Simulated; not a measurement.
# How long does r²SCAN take for C5H8N2O?

C5H8N2O (SMILES COCc1ncc[nH]1) has 16 atoms, and is taken here as neutral and with spin multiplicity 1. A run at the r²SCAN-D4/def2-SVP level (152 basis functions) took 1.6 s, on 4 threads of an Arm Neoverse V2. Every run below took under ten seconds.

Neighbour distances include: C–O 1.40 to 1.41 Å, C–N 1.31 to 1.37 Å, C–C 1.36 to 1.49 Å, N–H 1.01 Å. Single points, computed with an electronic-structure code. Hardware for each run: 4 threads of an Arm Neoverse V2.
- r²SCAN-D4 (def2-SVP, 152 functions; no search from other starts): 1.6 s; energy −379.56218 hartree
- HF (STO-3G, 48 functions): 0.16 s; energy −372.98041 hartree

No ratio is drawn from the two times, since the runs differ in settings.

The r²SCAN-D4/def2-SVP run was launched with `dft run input.yaml --threads 4 --pin off --max-ram 7830MiB --events-out events.jsonl --progress --plain --runs-dir runs`.

Each time is the wall time of a single run on a host shared with other jobs, which makes it rough. The program was a development build of December 2026, and later builds may differ in speed. Unless noted, its times include a search for a lower state from other starts. Results belong to these settings; their convergence is not shown here.
